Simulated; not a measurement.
# Cs4TlSbCl12: results and run times by method

The system is a crystal of composition Cs4TlSbCl12. A run at the HSE06 level (18 atoms, 2×2×2 k mesh) needed 40 s, on one NVIDIA H100 GPU and 4 threads of an AMD EPYC 7R13 (Zen 3). Every run below took under five minutes.

Cell: 18 atoms, space group P4/mmm, edges of 7.469, 7.469 and 10.477 Å, angles of 90°, 32.47 Å³ per atom. Single points with forces, stress and bands on a path, computed with an electronic-structure code. Settings: no spin polarisation. Hardware for each run: one NVIDIA H100 GPU and 4 threads of an AMD EPYC 7R13 (Zen 3).

| Method | Basis | k mesh | Gap (eV) | Pressure (GPa) | Largest force (eV/Å) | Wall time | Notes |
| --- | --- | --- | --- | --- | --- | --- | --- |
| PBE | PAW, 420 eV | 4×4×4 | 0.91 | 1.3 | 0.252 | 5.5 s | also fields on a grid |
| r²SCAN | PAW, 500 eV | 4×4×4 | 1.23 | 0.0 | 0.003 | 5.1 s | also fields on a grid |
| HSE06 | PAW, 420 eV | 2×2×2 | 1.95 | 0.1 | 0.226 | 40 s |  |
| PBE0 | PAW, 420 eV | 2×2×2 | 2.69 | 0.0 | 0.243 | 76 s |  |

No ratio to PBE is drawn for r²SCAN, HSE06 or PBE0, since the runs differ in settings.

Starting cell: 18 atoms, space group P4/mmm, edges of 7.650, 7.650 and 10.973 Å, angles of 90°, 35.67 Å³ per atom. Relaxation of cell and atoms, run with an electronic-structure code. Further output: fields on a grid. Settings: plane waves to 500 eV with PAW; a 4×4×2 k mesh; no spin polarisation. r²SCAN took 19 s on one NVIDIA H100 GPU and 4 threads of an AMD EPYC 7R13 (Zen 3). Result: relaxed volume 32.47 Å³/atom, gap 1.23 eV.

Times are wall-clock times, each measured once on a shared host, where other jobs can slow it. Other jobs may have used the GPU too. The times of the program are those of a development build of December 2026. Gaps are read on the k mesh, which can miss the band edges. Results belong to these settings; their convergence is not shown here.
